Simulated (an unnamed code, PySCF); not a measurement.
What PBE cost for AlCl3

AlCl3 has 4 atoms, and is taken here with a charge of +1 and with spin multiplicity 2.

Neighbour distances: Al–Cl 2.02 to 2.14 Å. Single points, computed with the unnamed code. Settings: def2-TZVP (148 functions); unrestricted. Hardware for each run: 1 thread of an Intel Xeon 6975P-C (Granite Rapids).

Method   Energy (hartree)  Correlation energy (hartree)  Wall time  Notes
BLYP     −1622.89291       –                             9.3 s
PBE      −1622.19163       –                             8.7 s
r²SCAN   −1622.77289       –                             14 s
HF       −1620.28809       –                             17 s
B3LYP    −1622.94661       –                             6.6 s
PBE0-D4  −1622.31963       –                             6.6 s
ωB97M-V  −1622.80044       –                             19 s
B2PLYP   −1622.37633       –                             8.7 s      20 frozen orbitals
MP2      −1620.88425       −0.59616                      12 s       20 frozen orbitals
RPA@PBE  −1621.24623       −1.01368                      15 s       20 frozen orbitals

No ratio to PBE is drawn for the higher levels, because of searches for a lower state.

Another geometry was used too. Neighbour distances: Al–Cl 2.01 to 2.12 Å. Single points, computed with PySCF 2.14.0. Settings: def2-TZVPP (168 functions); unrestricted; density fitting. Hardware for each run: 2 threads of an AMD EPYC 9R45 (Zen 5).

Method     Energy (hartree)  Correlation energy (hartree)  Notes
PBE-D4     −1622.19637       –
r²SCAN-D4  −1622.77452       –
B3LYP-D4   −1622.95467       –
B2PLYP     −1622.37952       –                             20 frozen orbitals
MP2        −1620.89569       −0.60689                      20 frozen orbitals
CCSD(T)    −1620.97842       −0.68962                      20 frozen orbitals

MP2 gives 88 % of the correlation energy of CCSD(T).

The CCSD(T)/def2-TZVPP run was launched with:
    python input.py

Times are wall-clock times, each measured once on a host shared with other jobs, which makes it rough. The times of the unnamed code are those of a development build of December 2026. Unless noted, its times include a search for a lower state from other starts. Results belong to these settings; their convergence is not shown here.
